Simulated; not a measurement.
# The cost of calculations on PbO4

PbO4 has 5 atoms, and is taken here as neutral and with spin multiplicity 5, which need not be its ground state. A run at the CCSD(T)/def2-TZVPP level (174 basis functions) needed 13 min, on 4 threads of an Arm Neoverse V2, building on an earlier run.

Neighbour distances: Pb–O 2.37 to 2.40 Å, O–O 1.33 to 1.36 Å. Single points, computed with an electronic-structure code. Settings: unrestricted; no search from other starts; core potential; started from an earlier run. Hardware for each run: 4 threads of an Arm Neoverse V2.

| Method | Basis | Energy (hartree) | Correlation energy (hartree) | Wall time | Notes |
| --- | --- | --- | --- | --- | --- |
| PBE-D4 | def2-TZVP (174 functions) | −493.32793 | – | 2.4 s |  |
| r²SCAN-D4 | def2-TZVP (174 functions) | −493.52950 | – | 5.5 s |  |
| LC-ωPBE | def2-TZVP (174 functions) | −493.38609 | – | 6.0 s |  |
| PBE0-D4 | def2-TZVP (174 functions) | −493.24792 | – | 7.5 s |  |
| ωB97M-V | def2-TZVP (174 functions) | −493.40250 | – | 26 s |  |
| MP2 | def2-TZVP (174 functions) | −492.31097 | −1.21161 | 4.2 s | 8 frozen orbitals |
| CCSD(T) | def2-TZVPP (174 functions) | −492.36845 | −1.26909 | 13 min | 8 frozen orbitals |

No ratio to PBE-D4/def2-TZVP is drawn for the higher levels, because of different settings or a start from an earlier run. The T1 diagnostic reaches 0.047, so coupled cluster is less dependable here than usual.

The CCSD(T)/def2-TZVPP run was launched with `dft run in.yaml --threads 4 --pin off --events-out ev --progress --plain --max-ram 4787MiB`.

Times are wall-clock times, each measured once on a shared host, where other jobs can slow it. The program was a development build of December 2026, and later builds may differ in speed. The results hold for the settings shown, and need not be converged.
